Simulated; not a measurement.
# WO2I2: results and run times by method

The system is a crystal of composition WO2I2. A run at the r²SCAN level (5 atoms, 10×8×4 k mesh) took 2.9 min, on 1 thread of an Arm Neoverse V2. Every run below took under ten minutes.

Cell: 5 atoms, space group Pm, edges of 3.387, 3.832 and 9.749 Å, angles of 91.1°, 90° and 90°, 25.31 Å³ per atom. Single points with forces and stress, computed with an electronic-structure code. Settings: a 10×8×4 k mesh; no spin polarisation. Each one ran with 1 thread of an Arm Neoverse V2.
- PBE (plane waves to 420 eV with PAW; also bands on a path, DOS, Bader charges, populations and fields on a grid): 5.1 min; no gap, pressure 0.0 GPa, largest force 0.002 eV/Å
- r²SCAN (plane waves to 500 eV with PAW): 2.9 min; no gap, pressure −2.0 GPa, largest force 0.346 eV/Å

No cost ratio is given, since the runs differ in settings.

The r²SCAN run was launched with `dft run input.yaml --threads 1 --pin off --max-ram 2560MiB --backend cpu --events-out ev --progress --plain --runs-dir out`.

Times are wall-clock times, each measured once on a shared host, where other jobs can slow it. The program was a development build of December 2026, and later builds may differ in speed. Results belong to these settings; their convergence is not shown here.
